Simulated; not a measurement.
# How long does r²SCAN take for TiH3O3Cl?

TiH3O3Cl has 8 atoms, and is taken here as neutral and with spin multiplicity 1. A run at the r²SCAN-D4/def2-SVP level (106 basis functions) took 1.3 s, on 2 threads of an Intel Xeon 6975P-C (Granite Rapids).

Neighbour distances: Ti–Cl 2.41 Å, Ti–O 1.59 to 1.74 Å, Cl–H 1.29 Å, O–H 0.96 Å. Single points, computed with an electronic-structure code. Each one ran with 2 threads of an Intel Xeon 6975P-C (Granite Rapids).
- r²SCAN-D4 (def2-SVP, 106 functions; no search from other starts): 1.3 s; energy −1536.70611 hartree, HOMO–LUMO gap 4.59 eV
- HF (STO-3G, 45 functions): 0.22 s; energy −1517.80493 hartree

No cost ratio is given, since the runs differ in settings.

The r²SCAN-D4/def2-SVP run was launched with `dft run input.yaml --threads 2 --pin off --max-ram 5220MiB --events-out events.jsonl --progress --plain --runs-dir runs`.

Each time is the wall time of a single run on a shared host, where other jobs can slow it. The times of the program are those of a development build of December 2026. Unless noted, its times include a search for a lower state from other starts. The results hold for the settings shown, and need not be converged.
